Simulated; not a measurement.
# What r²SCAN and CCSD(T) cost for AlBNH3Cl

AlBNH3Cl (SMILES B1[NH][AlH]<-[Cl]1) has 7 atoms, and is taken here as neutral and with spin multiplicity 2. A run at the CCSD(T)/def2-SVP level (79 basis functions) finished in 9.9 s, on 1 thread of an Arm Neoverse V1. Every run below took under a minute.

Neighbour distances include: Al–Cl 2.61 Å, B–Cl 1.87 Å, Al–N 1.89 Å, B–N 1.37 Å. Single points, computed with an electronic-structure code. Settings: unrestricted. Each run used 1 thread of an Arm Neoverse V1.
- PBE0 (def2-TZVPD, 190 functions; also forces): 15 s; energy −783.78922 hartree, dipole 1.73 D
- MP2 (def2-TZVPP, 188 functions; 12 frozen orbitals): 7.5 s; energy −782.99024 hartree, correlation energy −0.55855 hartree
- CCSD(T) (def2-SVP, 79 functions; 12 frozen orbitals): 9.9 s; energy −782.58235 hartree, correlation energy −0.48416 hartree

No ratio to PBE0/def2-TZVPD is drawn for MP2/def2-TZVPP or CCSD(T)/def2-SVP, since the runs differ in settings.

Another geometry was used too. Neighbour distances include: Al–Cl 2.37 Å, B–Cl 1.76 Å, Al–N 1.90 Å, B–N 1.38 Å. Single point, run with an electronic-structure code. Settings: def2-SVP (79 functions); unrestricted; no search from other starts. r²SCAN-D4 took 4.5 s on 1 thread of an Arm Neoverse V1. Result: energy −783.71106 hartree.

The CCSD(T)/def2-SVP run was launched with `dft run input.yaml --threads 1 --pin off --max-ram 2610MiB --events-out events.jsonl --progress --plain --runs-dir runs`.

Each time is the wall time of a single run on a host shared with other jobs, which makes it rough. The program was a development build of December 2026, and later builds may differ in speed. Unless noted, its times include a search for a lower state from other starts. Results belong to these settings; their convergence is not shown here.
